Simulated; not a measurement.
# What HF and r²SCAN cost for CH4GeNZn

CH4GeNZn has 8 atoms, and is taken here with a charge of +1 and with spin multiplicity 1. A run at the r²SCAN-D4/def2-SVP level (111 basis functions) finished in 1.2 s, on 2 threads of an Intel Xeon 6975P-C (Granite Rapids). Every run below took under ten seconds.

Neighbour distances include: Ge–N 2.03 Å, Zn–N 2.01 Å, C–N 1.27 Å, Ge–H 1.61 Å. Single points, run with an electronic-structure code. Each run used 2 threads of an Intel Xeon 6975P-C (Granite Rapids).

| Method | Basis | Energy (hartree) | HOMO–LUMO gap (eV) | Wall time | Notes |
| --- | --- | --- | --- | --- | --- |
| r²SCAN-D4 | def2-SVP (111 functions) | −3950.69979 | 2.51 | 1.2 s | no search from other starts |
| HF | STO-3G (50 functions) | −3902.23619 | – | 0.88 s |  |

No ratio is drawn from the two times, since the runs differ in settings.

The r²SCAN-D4/def2-SVP run was launched with `dft run input.yaml --threads 2 --pin off --max-ram 4350MiB --events-out events.jsonl --progress --plain --runs-dir runs`.

Each time is the wall time of a single run on a host shared with other jobs, which makes it rough. The times of the program are those of a development build of December 2026. Unless noted, its times include a search for a lower state from other starts. Results belong to these settings; their convergence is not shown here.
